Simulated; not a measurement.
# What PBE and r²SCAN cost for WSe

The system is a crystal of composition WSe. A relaxation of cell and atoms at the r²SCAN+U level (4 atoms, 6×6×4 k mesh) took 2.2 min, on 1 thread of an Arm Neoverse V1. Every run below took under five minutes.

Starting cell: 4 atoms, space group P6_3/mmc, edges of 3.590, 3.590 and 5.565 Å, angles of 90°, 90° and 120°, 15.53 Å³ per atom. Relaxations of cell and atoms, computed with an electronic-structure code. Settings: a 6×6×4 k mesh.

| Method | Basis | Relaxed volume (Å³/atom) | Gap (eV) | Net moment (μB) | Wall time | Hardware | Notes |
| --- | --- | --- | --- | --- | --- | --- | --- |
| PBE | PAW, 420 eV | 16.57 | none | – | 38 s | 1 thread, Arm Neoverse V2 | no spin polarisation |
| PBEsol | PAW, 420 eV | 15.97 | none | – | 59 s | 1 thread, Intel Xeon at 2.7 GHz | no spin polarisation |
| r²SCAN+U | PAW, 500 eV | 21.20 | none | 5.50 | 2.2 min | 1 thread, Arm Neoverse V1 | U = 6.2 eV on W; spin-polarised; also populations |

No ratio to PBE is drawn for r²SCAN+U, since the runs differ in hardware and settings.

The r²SCAN+U run was launched with `dft run input.yaml --threads 1 --pin off --max-ram 2560MiB --backend cpu --events-out ev --progress --plain --runs-dir out`.

Times are wall-clock times, each measured once on a shared host, where other jobs can slow it. The program was a development build of December 2026, and later builds may differ in speed. With spin, its times can include a search for a lower state. Some runs may not have reached the lowest state. The results hold for the settings shown, and need not be converged.
